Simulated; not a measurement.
# What PBE and CCSD(T) cost for Si4F2

Si4F2 has 6 atoms, and is taken here as neutral and with spin multiplicity 1. A run at the CCSD(T)/def2-TZVPP level (230 basis functions) finished in 1.7 min, on 4 threads of an Arm Neoverse V1, building on an earlier run. Every run below took under five minutes.

Neighbour distances: Si–Si 2.15 to 2.38 Å, Si–F 1.64 Å. Single points, run with an electronic-structure code. Settings: no search from other starts; started from an earlier run. Each one ran with 4 threads of an Arm Neoverse V1.
- PBE-D4 (def2-TZVP, 210 functions; also forces): 2.5 s; energy −1357.01898 hartree, HOMO–LUMO gap 1.38 eV, dipole 1.36 D
- r²SCAN-D4 (def2-TZVP, 210 functions): 4.6 s; energy −1357.57603 hartree, HOMO–LUMO gap 1.51 eV
- B3LYP-D4 (def2-TZVP, 210 functions): 3.2 s; energy −1357.85072 hartree, HOMO–LUMO gap 2.45 eV
- PBE0-D4 (def2-TZVP, 210 functions): 4.1 s; energy −1357.09304 hartree, HOMO–LUMO gap 2.74 eV
- B2PLYP (def2-TZVP, 210 functions; 22 frozen orbitals): 6.0 s; energy −1357.17689 hartree
- CCSD(T) (def2-TZVPP, 230 functions; 22 frozen orbitals): 1.7 min; energy −1355.67136 hartree, correlation energy −0.99585 hartree

No ratio to PBE-D4/def2-TZVP is drawn for the higher levels, since the runs differ in settings.

The CCSD(T)/def2-TZVPP run was launched with `dft run in.yaml --threads 4 --pin off --events-out ev --progress --plain --max-ram 4787MiB`.

Times are wall-clock times, each measured once on a shared host, where other jobs can slow it. The program was a development build of December 2026, and later builds may differ in speed. Results belong to these settings; their convergence is not shown here.
